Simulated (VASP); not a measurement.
Er: results and run times by method

The system is a crystal of composition Er. A run at the HSE06 level (1 atom, 6×6×6 k mesh) finished in 83 min in VASP, with 4 MPI ranks on an AMD EPYC 9R14 (Zen 4).

Cell: 1 atom, space group Fm-3m, edges of 3.891 Å, angles of 60°, 41.65 Å³ per atom. Single points with populations, computed with VASP 6.6.1. Settings: plane waves to 520 eV with PAW (Er); spin-polarised.

Method  k mesh  Gap (eV)  Pressure (GPa)  Net moment (μB)  Wall time  Hardware                                                 Notes
PBE+U   8×8×8   none      −6.6            3.80             9.0 min    1 MPI rank, Intel Xeon Platinum 8488C (Sapphire Rapids)  U = 6 eV on Er
HSE06   6×6×6   none      −6.9            3.99             83 min     4 MPI ranks, AMD EPYC 9R14 (Zen 4)

No cost ratio is given, since the runs differ in hardware and settings. The time of HSE06 includes a first step with PBE, which took 80 s.

Each step of the HSE06 run was launched with:
    mpirun -np 4 vasp_std > vasp.out

Each time is the wall time of a single run on a shared host, where other jobs can slow it. Some runs may not have reached the lowest state. The results hold for the settings shown, and need not be converged.
